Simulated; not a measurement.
# Timings for C7H13GeN: PBE, PBE0 and more

C7H13GeN has 22 atoms, and is taken here with a charge of +1 and with spin multiplicity 2. A run at the PBE0-D4/def2-TZVP level (374 basis functions) needed 76 s, on 4 threads of an Arm Neoverse V1. Every run below took under five minutes.

Neighbour distances include: Ge–N 1.85 Å, Ge–C 1.94 to 1.95 Å, C–N 1.45 Å, C–C 1.34 Å. Single points, run with an electronic-structure code. Settings: def2-TZVP (374 functions); unrestricted; no search from other starts. Each run used 4 threads of an Arm Neoverse V1.

| Method | Energy (hartree) | Wall time | Notes |
| --- | --- | --- | --- |
| PBE-D4 | −2405.34046 | 20 s | started from an earlier run |
| BHLYP-D4 | −2405.87095 | 51 s | started from an earlier run |
| PBE0-D4 | −2405.42351 | 76 s |  |

No ratio to PBE-D4 is drawn for BHLYP-D4 or PBE0-D4, because of different settings or a start from an earlier run.

The starting geometry is the same as above. Geometry optimisation, run with an electronic-structure code. Settings: def2-SVP (209 functions); unrestricted; no search from other starts. r²SCAN-D4 took 2.9 min on 4 threads of an Arm Neoverse V1. Result: energy −2405.27055 hartree.

The PBE0-D4/def2-TZVP run was launched with `dft run in.yaml --threads 4 --pin off --events-out ev --progress --plain --max-ram 6963MiB`.

Times are wall-clock times, each measured once on a host shared with other jobs, which makes it rough. The times of the program are those of a development build of December 2026. The results hold for the settings shown, and need not be converged.
